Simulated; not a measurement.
Timings for SrAs2O6: PBE and r²SCAN

The system is a crystal of composition SrAs2O6. A relaxation of cell and atoms at the r²SCAN+rVV10 level (9 atoms, 6×6×4 k mesh) needed 76 s, on 4 threads of an Intel Xeon at 2.5 GHz (Skylake/Cascade Lake). Every run below took under five minutes.

Starting cell: 9 atoms, space group P-31m, edges of 4.886, 4.886 and 5.430 Å, angles of 90°, 90° and 120°, 12.47 Å³ per atom. Relaxation of cell and atoms, computed with an electronic-structure code. Settings: plane waves to 500 eV with PAW; a 6×6×4 k mesh; no spin polarisation. r²SCAN+rVV10 took 76 s on 4 threads of an Intel Xeon at 2.5 GHz (Skylake/Cascade Lake). Result: relaxed volume 12.34 Å³/atom, gap 4.43 eV.

Starting cell: 9 atoms, space group P-31m, edges of 4.879, 4.879 and 5.451 Å, angles of 90°, 90° and 120°, 12.48 Å³ per atom. Relaxation of cell and atoms, computed with an electronic-structure code. Settings: plane waves to 420 eV with PAW; a 6×6×4 k mesh; no spin polarisation. PBE took 52 s on 1 thread of an Arm Neoverse V2. Result: relaxed volume 12.92 Å³/atom, gap 3.34 eV.

The r²SCAN+rVV10 run was launched with:
    dft run input.yaml --threads 4 --pin off --max-ram 4608MiB --backend cpu --events-out ev --progress --plain --runs-dir out

Times are wall-clock times, each measured once on a shared host, where other jobs can slow it. The program was a development build of December 2026, and later builds may differ in speed. Gaps are read on the k mesh, which can miss the band edges. Results belong to these settings; their convergence is not shown here.
